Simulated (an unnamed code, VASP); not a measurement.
What PBE and HSE06 cost for Pt2Se4

The system is a slab of composition Pt2Se4. A run at the HSE06 level (6 atoms, 6×6×1 k mesh) took 56 min in VASP, with 1 MPI rank on an AMD EPYC (Zen 5).

Cell: 6 atoms, edges of 3.735, 3.735 and 35.173 Å, angles of 90°, 90° and 120°. Single points with forces and stress, computed with VASP 6.6.1. Settings: no spin polarisation.

Method  Basis                 k mesh   Gap (eV)  Largest force (eV/Å)  Wall time  Hardware                      Notes
PBE     PAW (Pt, Se), 400 eV  6×6×1    0.71      0.124                 1.8 min    1 MPI rank, AMD EPYC (Zen 5)  also fields on a grid
r²SCAN  PAW (Pt, Se), 440 eV  12×12×1  0.39      0.272                 54 min     1 MPI rank, AMD EPYC 9755     also fields on a grid
HSE06   PAW (Pt, Se), 400 eV  6×6×1    1.10      0.460                 56 min     1 MPI rank, AMD EPYC (Zen 5)

No ratio to PBE is drawn for r²SCAN or HSE06, since the runs differ in hardware or settings. The gap is 0.39 eV wider with HSE06 than with PBE. The times of r²SCAN and HSE06 include a first step with PBE, which took 7.4 min and 64 s. A busy host probably lengthened the run of r²SCAN.

The starting cell is the same as above. Relaxations of the atoms and part of the cell, run with the unnamed code. Settings: a 12×12×1 k mesh; no spin polarisation. Each one ran with 8 threads of an Arm Neoverse V2.

Method         Basis        Gap (eV)
PBEsol         PAW, 420 eV  0.26
r²SCAN-D3(BJ)  PAW, 500 eV  0.68

Each step of the HSE06 run was launched with:
    mpirun -np 1 vasp_std > vasp.out

Times are wall-clock times, each measured once on a host shared with other jobs, which makes it rough. The unnamed code was a development build of December 2026. Gaps lie between the cell's highest filled and lowest empty level on the k mesh. The results hold for the settings shown, and need not be converged.
